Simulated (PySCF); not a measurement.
# Timings for C5H15BO: revPBE and PBE0

C5H15BO (SMILES CC(C)[BH2-][O+](C)C) has 22 atoms, and is taken here as neutral and with spin multiplicity 1. A TDDFT calculation at the PBE0/def2-SVPD level (263 basis functions) needed 50 s in PySCF, on 1 thread of an Arm Neoverse V2.

Neighbour distances include: C–O 1.41 Å, B–O 1.68 Å, C–C 1.53 Å, B–C 1.63 Å. TDDFT calculation with polarisability and fields on a grid, computed with PySCF 2.14.0 (with in-house routines). Settings: def2-SVPD (263 functions); density fitting. PBE0 (6 singlets and 2 triplets) took 50 s on 1 thread of an Arm Neoverse V2. Result: lowest singlet excitation 6.70 eV, HOMO–LUMO gap 7.58 eV.

Another geometry was used too. Neighbour distances include: C–O 1.41 Å, B–O 1.69 Å, C–C 1.53 Å, B–C 1.63 Å. NMR calculation, computed with PySCF 2.14.0 (with in-house routines). Settings: 6-31G* (128 functions); density fitting. revPBE took 40 s on 1 thread of an Arm Neoverse N1. Result: mean C shielding 154.0 ppm, mean H shielding 30.09 ppm, HOMO–LUMO gap 6.36 eV.

Each time is the wall time of a single run on a host shared with other jobs, which makes it rough. Results belong to these settings; their convergence is not shown here.
